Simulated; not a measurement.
# Timings for TiHOBr3: MP2 and CCSD(T)

TiHOBr3 has 6 atoms, and is taken here as neutral and with spin multiplicity 3, which need not be its ground state. A run at the CCSD(T)/def2-SVP level (146 basis functions) needed 9.3 min, on 2 threads of an Arm Neoverse V2. Every run below took under ten minutes.

Neighbour distances: Br–Br 2.88 Å, Ti–Br 2.37 to 2.54 Å, Ti–O 1.74 Å, O–H 0.96 Å. Single points, run with an electronic-structure code. Settings: unrestricted. Each one ran with 2 threads of an Arm Neoverse V2.

| Method | Basis | Energy (hartree) | Correlation energy (hartree) | Wall time | Notes |
| --- | --- | --- | --- | --- | --- |
| MP2 | def2-TZVPP (253 functions) | −8642.78359 | −1.42150 | 2.6 min | 33 frozen orbitals |
| CCSD(T) | def2-SVP (146 functions) | −8641.37007 | −1.16769 | 9.3 min | 33 frozen orbitals |

No ratio is drawn from the two times, since the runs differ in settings.

The CCSD(T)/def2-SVP run was launched with `dft run input.yaml --threads 2 --pin off --max-ram 6090MiB --events-out events.jsonl --progress --plain --runs-dir runs`.

Each time is the wall time of a single run on a host shared with other jobs, which makes it rough. The times of the program are those of a development build of December 2026. Unless noted, its times include a search for a lower state from other starts. The results hold for the settings shown, and need not be converged.
